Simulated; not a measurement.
# The cost of calculations on C7H5PS

C7H5PS (SMILES C#Cc1pcccc1S) has 14 atoms, and is taken here as neutral and with spin multiplicity 1. A run at the CCSD(T)/def2-SVP level (159 basis functions) needed 1.9 min, on 2 threads of an Arm Neoverse V1. Every run below took under five minutes.

Neighbour distances include: C–S 1.77 Å, C–P 1.73 to 1.77 Å, C–C 1.22 to 1.43 Å, S–H 1.35 Å. Single points, computed with an electronic-structure code. Hardware for each run: 2 threads of an Arm Neoverse V1.
- MP2 (def2-TZVPP, 371 functions; 17 frozen orbitals): 37 s; energy −1007.69483 hartree, correlation energy −1.41032 hartree
- CCSD(T) (def2-SVP, 159 functions; 17 frozen orbitals): 1.9 min; energy −1006.98920 hartree, correlation energy −1.25511 hartree

No ratio is drawn from the two times, since the runs differ in settings.

Another geometry was used too. Neighbour distances include: C–S 1.77 Å, C–P 1.73 to 1.76 Å, C–C 1.20 to 1.41 Å, S–H 1.33 Å. Single point, computed with an electronic-structure code. Settings: def2-SVP (159 functions); no search from other starts. r²SCAN-D4 took 5.7 s on 2 threads of an Arm Neoverse V1. Result: energy −1008.58341 hartree, HOMO–LUMO gap 3.19 eV.

The CCSD(T)/def2-SVP run was launched with `dft run input.yaml --threads 2 --pin off --max-ram 5220MiB --events-out events.jsonl --progress --plain --runs-dir runs`.

Times are wall-clock times, each measured once on a host shared with other jobs, which makes it rough. The times of the program are those of a development build of December 2026. Unless noted, its times include a search for a lower state from other starts. The results hold for the settings shown, and need not be converged.
